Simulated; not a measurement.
# Timings for CH2AlSiSn: r²SCAN, CCSD(T) and more

CH2AlSiSn (SMILES [CH2]1[Al]2[Si-]=[Sn]12) has 6 atoms, and is taken here with a charge of −1 and with spin multiplicity 1. A run at the CCSD(T)/def2-SVPD level (116 basis functions) took 15 s, on 2 threads of an Arm Neoverse V2. Every run below took under a minute.

Neighbour distances include: Sn–Si 2.62 Å, Al–Sn 2.79 Å, Sn–C 2.43 Å, Al–Si 2.40 Å. Single points, run with an electronic-structure code. Settings: core potential. Each run used 2 threads of an Arm Neoverse V2.

| Method | Basis | Energy (hartree) | Correlation energy (hartree) | HOMO–LUMO gap (eV) | Wall time | Notes |
| --- | --- | --- | --- | --- | --- | --- |
| PBE0 | def2-TZVPD (197 functions) | −785.31542 | – | 3.03 | 8.1 s | also forces |
| MP2 | def2-TZVPPD (223 functions) | −783.94024 | −0.70524 | – | 10 s | 15 frozen orbitals |
| CCSD(T) | def2-SVPD (116 functions) | −783.49895 | −0.49350 | – | 15 s | 15 frozen orbitals |

No ratio to PBE0/def2-TZVPD is drawn for MP2/def2-TZVPPD or CCSD(T)/def2-SVPD, since the runs differ in settings.

Another geometry was used too. Neighbour distances include: Sn–Si 2.46 Å, Al–Sn 3.07 Å, Sn–C 2.46 Å, Al–Si 2.38 Å. Single point, run with an electronic-structure code. Settings: def2-SVPD (116 functions); no search from other starts; core potential. r²SCAN-D4 took 3.0 s on 2 threads of an Arm Neoverse V2. Result: energy −785.35421 hartree, HOMO–LUMO gap 1.27 eV.

The highest filled level lies above zero in at least one run, where the extra charge is then held only by the finite basis.

The CCSD(T)/def2-SVPD run was launched with `dft run input.yaml --threads 2 --pin off --max-ram 4350MiB --events-out events.jsonl --progress --plain --runs-dir runs`.

Each time is the wall time of a single run on a host shared with other jobs, which makes it rough. The program was a development build of December 2026, and later builds may differ in speed. Unless noted, its times include a search for a lower state from other starts. Results belong to these settings; their convergence is not shown here.
